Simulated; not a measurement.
Te3 at 10 levels of theory: results, times and hardware

Te3 has 3 atoms, and is taken here with a charge of +1 and with spin multiplicity 4, which need not be its ground state. A run at the CCSD(T)/def2-SVP level (78 basis functions) took 6.5 s, on 4 threads of an Arm Neoverse V1, building on an earlier run. Every run below took under ten seconds.

Neighbour distances: Te–Te 2.71 to 3.39 Å. Single points, run with an electronic-structure code. Settings: unrestricted; no search from other starts; core potential; started from an earlier run. Each one ran with 4 threads of an Arm Neoverse V1.

Method     Basis                      Energy (hartree)  Correlation energy (hartree)  Wall time  Notes
PBE-D4     def2-TZVP (150 functions)  −803.83565        –                             2.1 s
revPBE-D4  def2-TZVP (150 functions)  −803.99471        –                             2.1 s
B97M-V     def2-TZVP (150 functions)  −803.80732        –                             9.0 s
r²SCAN-D4  def2-TZVP (150 functions)  −804.15732        –                             5.0 s
BHLYP-D4   def2-TZVP (150 functions)  −803.67267        –                             4.5 s
PBE0-D4    def2-TZVP (150 functions)  −803.87653        –                             3.8 s
B2PLYP     def2-TZVP (150 functions)  −803.30782        –                             6.0 s      12 frozen orbitals
MP2        def2-TZVP (150 functions)  −802.12337        −1.31777                      3.9 s      12 frozen orbitals
RPA@PBE    def2-TZVP (150 functions)  −802.42322        −1.66503                      5.5 s      12 frozen orbitals
CCSD(T)    def2-SVP (78 functions)    −801.11679        −0.34697                      6.5 s      12 frozen orbitals

No ratio to PBE-D4/def2-TZVP is drawn for the higher levels, because of different settings or a start from an earlier run.

The CCSD(T)/def2-SVP run was launched with:
    dft run in.yaml --threads 4 --pin off --events-out ev --progress --plain --max-ram 3916MiB

Times are wall-clock times, each measured once on a host shared with other jobs, which makes it rough. The times of the program are those of a development build of December 2026. Results belong to these settings; their convergence is not shown here.
